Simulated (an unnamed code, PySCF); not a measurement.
# How long does CCSD(T) take for C7H9Cl?

C7H9Cl (SMILES CC1=CCC=CC1Cl) has 17 atoms, and is taken here as neutral and with spin multiplicity 1. A run at the CCSD(T)/def2-SVP level (161 basis functions) needed 60 s in the unnamed code, on 4 threads of an Arm Neoverse V1.

Neighbour distances: C–Cl 1.84 Å, C–C 1.34 to 1.50 Å, C–H 1.09 to 1.11 Å. Single points, run with the unnamed code. Each run used 4 threads of an Arm Neoverse V1.

| Method | Basis | Energy (hartree) | Correlation energy (hartree) | Wall time | Notes |
| --- | --- | --- | --- | --- | --- |
| MP2 | def2-TZVPP (385 functions) | −731.23199 | −1.33177 | 15 s | 12 frozen orbitals |
| CCSD(T) | def2-SVP (161 functions) | −730.64123 | −1.19253 | 60 s | 12 frozen orbitals |

No ratio is drawn from the two times, since the runs differ in settings.

Another geometry was used too. Neighbour distances: C–Cl 1.84 Å, C–C 1.32 to 1.50 Å, C–H 1.08 to 1.10 Å. NMR calculation with field gradients, computed with PySCF 2.14.0 (with in-house routines). Settings: pcSseg-1 (188 functions); density fitting; PBE0. Result: mean C shielding 91.6 ppm, mean H shielding 27.74 ppm, HOMO–LUMO gap 6.64 eV.

Neighbour distances: C–Cl 1.84 Å, C–C 1.32 to 1.50 Å, C–H 1.08 to 1.10 Å. Single point, computed with the unnamed code. Settings: def2-SVP (161 functions); no search from other starts. r²SCAN-D4 took 2.6 s on 4 threads of an Arm Neoverse V1. Result: energy −731.80111 hartree.

The CCSD(T)/def2-SVP run was launched with `dft run input.yaml --threads 4 --pin off --max-ram 7830MiB --events-out events.jsonl --progress --plain --runs-dir runs`.

Each time is the wall time of a single run on a shared host, where other jobs can slow it. The times of the unnamed code are those of a development build of December 2026. Unless noted, its times include a search for a lower state from other starts. The results hold for the settings shown, and need not be converged.
